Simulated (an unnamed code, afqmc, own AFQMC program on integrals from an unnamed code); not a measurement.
# How long does CCSD(T) take for ZrH2Se2F?

ZrH2Se2F has 6 atoms, and is taken here as neutral and with spin multiplicity 4, which need not be its ground state. A run at the CCSD(T)/def2-QZVPP level (376 basis functions) needed 4.2 min in the unnamed code, on one NVIDIA H100 GPU and 1 thread of an AMD EPYC 7R13 (Zen 3).

Neighbour distances: Zr–Se 2.72 Å, Zr–F 1.92 Å, Se–H 1.48 Å. Single points, run with the unnamed code. Settings: unrestricted; core potential. Each one ran with one NVIDIA H100 GPU and 1 thread of an AMD EPYC 7R13 (Zen 3).

| Method | Basis | Energy (hartree) | Correlation energy (hartree) | Wall time | Notes |
| --- | --- | --- | --- | --- | --- |
| PBE | def2-TZVP (179 functions) | −4950.51029 | – | 12 s |  |
| r²SCAN | def2-TZVP (179 functions) | −4951.27703 | – | 12 s |  |
| B3LYP | def2-TZVP (179 functions) | −4951.39958 | – | 9.5 s |  |
| PBE0 | def2-TZVP (179 functions) | −4950.63543 | – | 9.5 s |  |
| ωB97M-V | def2-TZVP (179 functions) | −4950.92038 | – | 33 s |  |
| B2PLYP | def2-TZVP (179 functions) | −4950.26060 | – | 21 s | 33 frozen orbitals |
| CCSD(T) | def2-TZVPP (211 functions) | −4947.66620 | −0.70537 | 81 s | 33 frozen orbitals |
| CCSD(T) | def2-QZVPP (376 functions) | −4947.82215 | −0.75986 | 4.2 min | 33 frozen orbitals |

No ratio to PBE/def2-TZVP is drawn for the higher levels, because of different settings or searches for a lower state.

The geometry is the same as above. Single point, run with afqmc (an in-house AFQMC program). Settings: def2-SVP (119 functions); unrestricted; 25 correlated electrons; integrals made beforehand. AFQMC/CISD (phaseless, with the CISD trial state; statistical error 0.42 millihartree) result: energy −4946.76875 hartree.

The CCSD(T)/def2-QZVPP run was launched with `dft run in.yaml --threads 1 --pin off --events-out ev --progress --plain --max-ram 15360MiB --backend cuda --devices 0, --max-vram 18GiB`.

Times are wall-clock times, each measured once on a shared host, where other jobs can slow it. Other jobs may have used the GPU too. The unnamed code was a development build of December 2026, and later builds may differ in speed. Unless noted, its times include a search for a lower state from other starts. The results hold for the settings shown, and need not be converged.
